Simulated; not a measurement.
# AlSiNH2ClF at 3 levels of theory: results, times and hardware

AlSiNH2ClF has 7 atoms, and is taken here as neutral and with spin multiplicity 1. A run at the CCSD(T)/def2-SVP level (92 basis functions) needed 14 s, on 1 thread of an Intel Xeon at 2.5 GHz (Skylake/Cascade Lake).

Neighbour distances include: Al–Cl 2.13 Å, Al–Si 2.76 Å, Si–F 1.83 Å, Al–F 1.90 Å. Single points, run with an electronic-structure code. Each one ran with 1 thread of an Intel Xeon at 2.5 GHz (Skylake/Cascade Lake).
- PBE0 (def2-TZVPD, 227 functions; also forces): 32 s; energy −1147.65539 hartree, HOMO–LUMO gap 5.86 eV, dipole 3.82 D
- MP2 (def2-TZVPP, 216 functions; 17 frozen orbitals): 18 s; energy −1146.51480 hartree, correlation energy −0.82193 hartree
- CCSD(T) (def2-SVP, 92 functions; 17 frozen orbitals): 14 s; energy −1145.83444 hartree, correlation energy −0.67962 hartree

No ratio to PBE0/def2-TZVPD is drawn for MP2/def2-TZVPP or CCSD(T)/def2-SVP, since the runs differ in settings.

The CCSD(T)/def2-SVP run was launched with `dft run input.yaml --threads 1 --pin off --max-ram 2610MiB --events-out events.jsonl --progress --plain --runs-dir runs`.

Each time is the wall time of a single run on a host shared with other jobs, which makes it rough. The times of the program are those of a development build of December 2026. Unless noted, its times include a search for a lower state from other starts. Results belong to these settings; their convergence is not shown here.
